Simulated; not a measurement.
# CH2FSe at 2 levels of theory: results, times and hardware

CH2FSe has 5 atoms, and is taken here with a charge of +1 and with spin multiplicity 1. A run at the r²SCAN-D4/def2-SVP level (70 basis functions) finished in 0.80 s, on 1 thread of an AMD EPYC 9R45 (Zen 5). Every run below took under ten seconds.

Neighbour distances: C–Se 1.94 Å, C–F 1.33 Å, C–H 1.10 to 1.11 Å. Single points, run with an electronic-structure code. Each run used 1 thread of an AMD EPYC 9R45 (Zen 5).

| Method | Basis | Energy (hartree) | Wall time | Notes |
| --- | --- | --- | --- | --- |
| r²SCAN-D4 | def2-SVP (70 functions) | −2539.79169 | 0.80 s | no search from other starts |
| HF | STO-3G (30 functions) | −2509.81911 | 0.14 s |  |

No ratio is drawn from the two times, since the runs differ in settings.

The r²SCAN-D4/def2-SVP run was launched with `dft run input.yaml --threads 1 --pin off --max-ram 2610MiB --events-out events.jsonl --progress --plain --runs-dir runs`.

Times are wall-clock times, each measured once on a shared host, where other jobs can slow it. The times of the program are those of a development build of December 2026. Unless noted, its times include a search for a lower state from other starts. Results belong to these settings; their convergence is not shown here.
